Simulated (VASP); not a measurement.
ZnSi23HO48 at 2 levels of theory: results, times and hardware

The system is a supercell of composition ZnSi23HO48. A run at the r²SCAN level (73 atoms, 1×1×1 k mesh) took 16 min in VASP, on one NVIDIA H100 GPU and 4 MPI ranks on an AMD EPYC 7R13 (Zen 3).

Cell: 73 atoms, edges of 10.042, 10.042 and 11.019 Å, angles of 90°, 90° and 120°, 13.18 Å³ per atom. Single points with forces, stress and populations, run with VASP 6.6.1. Settings: a 1×1×1 k mesh; spin-polarised; total moment held.

Method  Basis                       Pressure (GPa)  Largest force (eV/Å)  Net moment (μB)  Wall time  Hardware
PBE     PAW (H, O, Si, Zn), 520 eV  0.7             0.071                 1.00             24 min     1 MPI rank, Intel Xeon
r²SCAN  PAW (H, O, Si, Zn), 580 eV  −4.6            0.349                 1.00             16 min     1 × NVIDIA H100 + 4 MPI ranks, AMD EPYC 7R13 (Zen 3)

No ratio is drawn from the two times, since the runs differ in hardware and settings. The time of r²SCAN includes a first step with PBE, which took 7.9 min. A busy host probably lengthened the run of r²SCAN.

Each step of the r²SCAN run was launched with:
    mpirun -np 4 vasp_gam > vasp.out

Times are wall-clock times, each measured once on a host shared with other jobs, which makes it rough. Other jobs may have used the GPU too. The 1×1×1 mesh is coarse, and a denser one would cost more. Results belong to these settings; their convergence is not shown here.
